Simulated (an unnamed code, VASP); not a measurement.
# Zn2Al2N2O2 at 2 levels of theory: results, times and hardware

The system is an interface cell of composition Zn2Al2N2O2. A run at the HSE06 level (8 atoms, 3×4×2 k mesh) needed 34 min in VASP, with 1 MPI rank on an Intel Xeon.

Cell: 8 atoms, edges of 5.169, 3.230 and 5.389 Å, angles of 90°. Single points with forces and stress, computed with VASP 6.6.1. Settings: plane waves to 520 eV with PAW (Al, N, O, Zn); no spin polarisation.
- PBEsol (4×6×4 mesh; also fields on a grid): 2.2 min with 1 MPI rank on an AMD EPYC 7R43 (Zen 3); gap 2.06 eV, largest force 0.048 eV/Å
- HSE06 (3×4×2 mesh): 34 min with 1 MPI rank on an Intel Xeon; gap 3.52 eV, largest force 0.283 eV/Å

No cost ratio is given, since the runs differ in hardware and settings. The time of HSE06 includes a first step with PBE, which took 23 s. A busy host probably lengthened the run of PBEsol.

The cell is the same as above. Single point with forces, populations and analysis of states, run with the unnamed code. Settings: plane waves to 420 eV with PAW; a 3×4×2 k mesh; no spin polarisation. HSE06 result: gap 3.54 eV, largest force 0.233 eV/Å.

Each step of the HSE06 (VASP) run was launched with `mpirun -np 1 vasp_std > vasp.out`.

Times are wall-clock times, each measured once on a host shared with other jobs, which makes it rough. The unnamed code was a development build of December 2026. Gaps lie between the cell's highest filled and lowest empty level on the k mesh. Results belong to these settings; their convergence is not shown here.
